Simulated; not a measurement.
# Timings for Mo5Se9: PBE, RPA@PBE and more

Mo5Se9 has 14 atoms, and is taken here as neutral and with spin multiplicity 1. A run at the RPA@PBE/def2-SVP level (443 basis functions) took 15 s, on one NVIDIA H100 GPU and 2 threads of an AMD EPYC 7R13 (Zen 3), building on an earlier run.

Neighbour distances: Mo–Mo 2.45 to 2.99 Å, Mo–Se 2.37 to 2.77 Å, Se–Se 2.42 to 2.43 Å. Single points, computed with an electronic-structure code. Settings: no search from other starts; core potential; started from an earlier run. Each one ran with one NVIDIA H100 GPU and 2 threads of an AMD EPYC 7R13 (Zen 3).
- PBE-D4 (def2-TZVP, 632 functions; density fitting; also forces): 9.5 s; energy −21952.90794 hartree, HOMO–LUMO gap 0.73 eV, dipole 1.52 D
- revPBE-D4 (def2-TZVP, 632 functions; density fitting): 7.5 s; energy −21954.50646 hartree, HOMO–LUMO gap 0.74 eV
- r²SCAN-D4 (def2-TZVP, 632 functions; density fitting): 8.5 s; energy −21955.97770 hartree, HOMO–LUMO gap 0.87 eV
- PBE0-D4 (def2-TZVP, 632 functions; density fitting): 12 s; energy −21953.26721 hartree, HOMO–LUMO gap 2.12 eV
- MP2 (def2-SVP, 443 functions; 81 frozen orbitals): 43 s; energy −21938.48466 hartree, correlation energy −4.73683 hartree
- RPA@PBE (def2-SVP, 443 functions; 81 frozen orbitals): 15 s; energy −21939.31398 hartree, correlation energy −5.85709 hartree

No ratio to PBE-D4/def2-TZVP is drawn for the higher levels, since the runs differ in settings.

The RPA@PBE/def2-SVP run was launched with `dft run in.yaml --threads 2 --pin off --events-out ev --progress --plain --max-ram 31744MiB --backend cuda --devices 0, --max-vram 18GiB`.

Times are wall-clock times, each measured once on a shared host, where other jobs can slow it. Other jobs may have used the GPU too. The times of the program are those of a development build of December 2026. Results belong to these settings; their convergence is not shown here.
